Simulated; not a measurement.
# What r²SCAN and CCSD(T) cost for C6H8N2

C6H8N2 (SMILES C=C(C)c1cnc[nH]1) has 16 atoms, and is taken here as neutral and with spin multiplicity 1. A run at the CCSD(T)/def2-SVP level (152 basis functions) needed 2.0 min, on 2 threads of an Intel Xeon at 2.5 GHz (Skylake/Cascade Lake).

Neighbour distances: C–N 1.33 to 1.39 Å, C–C 1.36 to 1.51 Å, N–H 1.02 Å, C–H 1.10 to 1.11 Å. Single points, computed with an electronic-structure code. Each one ran with 2 threads of an Intel Xeon at 2.5 GHz (Skylake/Cascade Lake).
- MP2 (def2-TZVPP, 360 functions; 8 frozen orbitals): 50 s; energy −342.23841 hartree, correlation energy −1.37678 hartree
- CCSD(T) (def2-SVP, 152 functions; 8 frozen orbitals): 2.0 min; energy −341.71511 hartree, correlation energy −1.23027 hartree

No ratio is drawn from the two times, since the runs differ in settings.

Another geometry was used too. Neighbour distances: C–N 1.30 to 1.38 Å, C–C 1.33 to 1.50 Å, N–H 1.01 Å, C–H 1.07 to 1.09 Å. Single point, computed with an electronic-structure code. Settings: def2-SVP (152 functions); no search from other starts. r²SCAN-D4 took 7.2 s on 2 threads of an Intel Xeon at 2.5 GHz (Skylake/Cascade Lake). Result: energy −342.49194 hartree, HOMO–LUMO gap 4.06 eV.

The CCSD(T)/def2-SVP run was launched with `dft run input.yaml --threads 2 --pin off --max-ram 5220MiB --events-out events.jsonl --progress --plain --runs-dir runs`.

Times are wall-clock times, each measured once on a host shared with other jobs, which makes it rough. The times of the program are those of a development build of December 2026. Unless noted, its times include a search for a lower state from other starts. The results hold for the settings shown, and need not be converged.
